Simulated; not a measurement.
C5H8FO2: results and run times by method

C5H8FO2 (SMILES C[C+]1OCC(C)(F)O1) has 16 atoms, and is taken here with a charge of +1 and with spin multiplicity 1. A run at the CCSD(T)/def2-SVP level (152 basis functions) finished in 46 s, on 4 threads of an Arm Neoverse V2. Every run below took under a minute.

Neighbour distances: C–F 1.35 Å, C–O 1.29 to 1.52 Å, C–C 1.47 to 1.54 Å, C–H 1.10 to 1.11 Å. Single points, computed with an electronic-structure code. Each one ran with 4 threads of an Arm Neoverse V2.

Method   Basis                       Energy (hartree)  Correlation energy (hartree)  Wall time  Notes
MP2      def2-TZVPP (360 functions)  −444.62713        −1.51407                      8.4 s      8 frozen orbitals
CCSD(T)  def2-SVP (152 functions)    −443.89557        −1.30840                      46 s       8 frozen orbitals

No cost ratio is given, since the runs differ in settings.

Another geometry was used too. Neighbour distances: C–F 1.36 Å, C–O 1.28 to 1.45 Å, C–C 1.46 to 1.55 Å, C–H 1.09 to 1.10 Å. Single point, run with an electronic-structure code. Settings: def2-SVP (152 functions); no search from other starts. r²SCAN-D4 took 1.8 s on 4 threads of an Arm Neoverse V2. Result: energy −444.81909 hartree.

The CCSD(T)/def2-SVP run was launched with:
    dft run input.yaml --threads 4 --pin off --max-ram 7830MiB --events-out events.jsonl --progress --plain --runs-dir runs

Times are wall-clock times, each measured once on a shared host, where other jobs can slow it. The program was a development build of December 2026, and later builds may differ in speed. Unless noted, its times include a search for a lower state from other starts. The results hold for the settings shown, and need not be converged.
